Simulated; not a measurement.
# Timings for C2H7Cl2FO3W: PBE0 and PBE0-DH

C2H7Cl2FO3W has 16 atoms, and is taken here with a charge of −1 and with spin multiplicity 2. A run at the PBE0-DH/def2-TZVP level (342 basis functions) took 11 s, on one NVIDIA H100 GPU and 4 threads of an AMD EPYC 7R13 (Zen 3).

Neighbour distances include: W–Cl 2.34 to 2.36 Å, W–F 1.88 Å, W–O 1.83 to 1.90 Å, C–O 1.39 to 1.40 Å. Single points with forces, run with an electronic-structure code. Settings: unrestricted; core potential.

| Method | Basis | Energy (hartree) | Wall time | Hardware | Notes |
| --- | --- | --- | --- | --- | --- |
| PBE0-D3(BJ) | def2-SVP (187 functions) | −1392.39624 | 22 s | 4 threads, AMD EPYC 7R13 (Zen 3) | density fitting |
| PBE0-DH | def2-TZVP (342 functions) | −1393.10409 | 11 s | 1 × NVIDIA H100 + 4 threads, AMD EPYC 7R13 (Zen 3) | 16 frozen orbitals |

No cost ratio is given, since the runs differ in hardware and settings.

The PBE0-DH/def2-TZVP run was launched with `dft run in.yaml --threads 4 --pin off --events-out ev --progress --plain --max-ram 46080MiB --backend cuda --devices 0, --max-vram 37GiB`.

Each time is the wall time of a single run on a shared host, where other jobs can slow it. Other jobs may have used the GPU too. The times of the program are those of a development build of December 2026. Unless noted, its times include a search for a lower state from other starts. Results belong to these settings; their convergence is not shown here.
